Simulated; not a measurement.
Timings for C5H8Ge: r²SCAN, CCSD(T) and more

C5H8Ge (SMILES C=CCC#[C][GeH3]) has 14 atoms, and is taken here as neutral and with spin multiplicity 1. A run at the CCSD(T)/def2-SVP level (142 basis functions) finished in 39 s, on 2 threads of an Intel Xeon Platinum 8259CL (Cascade Lake). Every run below took under a minute.

Neighbour distances: Ge–C 1.90 Å, C–C 1.22 to 1.51 Å, Ge–H 1.54 Å, C–H 1.09 to 1.11 Å. Single points, computed with an electronic-structure code. Each one ran with 2 threads of an Intel Xeon Platinum 8259CL (Cascade Lake).

Method   Basis                       Energy (hartree)  Correlation energy (hartree)  Wall time  Notes
MP2      def2-TZVPP (315 functions)  −2270.40592       −1.05253                      16 s       14 frozen orbitals
CCSD(T)  def2-SVP (142 functions)    −2269.84954       −0.97412                      39 s       14 frozen orbitals

No ratio is drawn from the two times, since the runs differ in settings.

Another geometry was used too. Neighbour distances: Ge–C 1.89 Å, C–C 1.21 to 1.50 Å, Ge–H 1.49 Å, C–H 1.08 to 1.10 Å. Single point, computed with an electronic-structure code. Settings: def2-SVP (142 functions); no search from other starts. r²SCAN-D4 took 2.9 s on 2 threads of an Intel Xeon Platinum 8259CL (Cascade Lake). Result: energy −2271.71543 hartree, HOMO–LUMO gap 5.85 eV.

The CCSD(T)/def2-SVP run was launched with:
    dft run input.yaml --threads 2 --pin off --max-ram 5220MiB --events-out events.jsonl --progress --plain --runs-dir runs

Times are wall-clock times, each measured once on a shared host, where other jobs can slow it. The times of the program are those of a development build of December 2026. Unless noted, its times include a search for a lower state from other starts. The results hold for the settings shown, and need not be converged.
